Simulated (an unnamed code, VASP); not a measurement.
Pd3Sn: results and run times by method

The system is a crystal of composition Pd3Sn.

Starting cell: 4 atoms, space group Pm-3m, edges of 4.039 Å, angles of 90°, 16.48 Å³ per atom. Relaxations of cell and atoms, computed with the unnamed code. Settings: a 12×12×12 k mesh; no spin polarisation.

Method      Basis        Relaxed volume (Å³/atom)  Gap (eV)  Wall time  Hardware
PBE-D3(BJ)  PAW, 420 eV  15.83                     none      75 s       1 thread, Arm Neoverse V2
r²SCAN      PAW, 500 eV  16.02                     none      2.3 min    1 thread, Arm Neoverse V1

No ratio is drawn from the two times, since the runs differ in hardware and settings.

Another cell: 4 atoms, space group Pm-3m, edges of 3.995 Å, angles of 90°, 15.93 Å³ per atom. Single point, computed with VASP 6.6.1. Settings: plane waves to 400 eV with PAW (Pd, Sn_d); a 3×3×3 k mesh; no spin polarisation. HSE06 result: no gap, pressure 1.5 GPa.

Each step of the HSE06 run was launched with:
    mpirun -np 1 vasp_std > vasp.out

Each time is the wall time of a single run on a shared host, where other jobs can slow it. The times of the unnamed code are those of a development build of December 2026. The 3×3×3 mesh is coarse, and a denser one would cost more. Results belong to these settings; their convergence is not shown here.
